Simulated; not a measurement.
The cost of calculations on BPNH2F3

BPNH2F3 (SMILES FPNB(F)F) has 8 atoms, and is taken here as neutral and with spin multiplicity 1. A run at the MP2/def2-TZVPP level (225 basis functions) finished in 5.4 s, on 1 thread of an Intel Xeon 6975P-C (Granite Rapids). Every run below took under ten seconds.

Neighbour distances include: P–F 1.63 Å, P–N 1.71 Å, B–F 1.32 Å, B–N 1.42 Å. Single points, run with an electronic-structure code. Hardware for each run: 1 thread of an Intel Xeon 6975P-C (Granite Rapids).

Method   Basis                       Energy (hartree)  Correlation energy (hartree)  HOMO–LUMO gap (eV)  Dipole (D)  Wall time  Notes
PBE0     def2-TZVPD (255 functions)  −721.56269        –                             7.48                2.24        9.6 s      also forces
MP2      def2-TZVPP (225 functions)  −720.93823        −1.18681                      –                   –           5.4 s      10 frozen orbitals
CCSD(T)  def2-SVP (98 functions)     −720.10349        −0.95505                      –                   –           8.7 s      10 frozen orbitals

No ratio to PBE0/def2-TZVPD is drawn for MP2/def2-TZVPP or CCSD(T)/def2-SVP, since the runs differ in settings.

Another geometry was used too. Neighbour distances include: P–F 1.63 Å, P–N 1.72 Å, B–F 1.32 Å, B–N 1.40 Å. Single point, computed with an electronic-structure code. Settings: def2-SVP (98 functions); no search from other starts. r²SCAN-D4 took 1.3 s on 1 thread of an Intel Xeon 6975P-C (Granite Rapids). Result: energy −721.27912 hartree, HOMO–LUMO gap 5.93 eV.

The MP2/def2-TZVPP run was launched with:
    dft run input.yaml --threads 1 --pin off --max-ram 2610MiB --events-out events.jsonl --progress --plain --runs-dir runs

Times are wall-clock times, each measured once on a host shared with other jobs, which makes it rough. The program was a development build of December 2026, and later builds may differ in speed. Unless noted, its times include a search for a lower state from other starts. Results belong to these settings; their convergence is not shown here.
